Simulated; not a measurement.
# How long does CCSD(T) take for CH6Al2BF?

CH6Al2BF has 11 atoms, and is taken here as neutral and with spin multiplicity 1. A run at the CCSD(T)/def2-SVP level (108 basis functions) took 5.7 s, on 2 threads of an Arm Neoverse V2. Every run below took under ten seconds.

Neighbour distances include: Al–Al 2.63 Å, Al–F 1.69 Å, Al–C 1.99 to 2.03 Å, Al–B 2.23 Å. Single points, run with an electronic-structure code. Each run used 2 threads of an Arm Neoverse V2.

| Method | Basis | Energy (hartree) | Correlation energy (hartree) | HOMO–LUMO gap (eV) | Dipole (D) | Wall time | Notes |
| --- | --- | --- | --- | --- | --- | --- | --- |
| PBE0 | def2-TZVPD (254 functions) | −651.00874 | – | 6.29 | 2.86 | 9.0 s | also forces |
| MP2 | def2-TZVPP (261 functions) | −650.17197 | −0.69964 | – | – | 4.8 s | 13 frozen orbitals |
| CCSD(T) | def2-SVP (108 functions) | −649.72358 | −0.62008 | – | – | 5.7 s | 13 frozen orbitals |

No ratio to PBE0/def2-TZVPD is drawn for MP2/def2-TZVPP or CCSD(T)/def2-SVP, since the runs differ in settings.

The CCSD(T)/def2-SVP run was launched with `dft run input.yaml --threads 2 --pin off --max-ram 4350MiB --events-out events.jsonl --progress --plain --runs-dir runs`.

Times are wall-clock times, each measured once on a host shared with other jobs, which makes it rough. The times of the program are those of a development build of December 2026. Unless noted, its times include a search for a lower state from other starts. The results hold for the settings shown, and need not be converged.
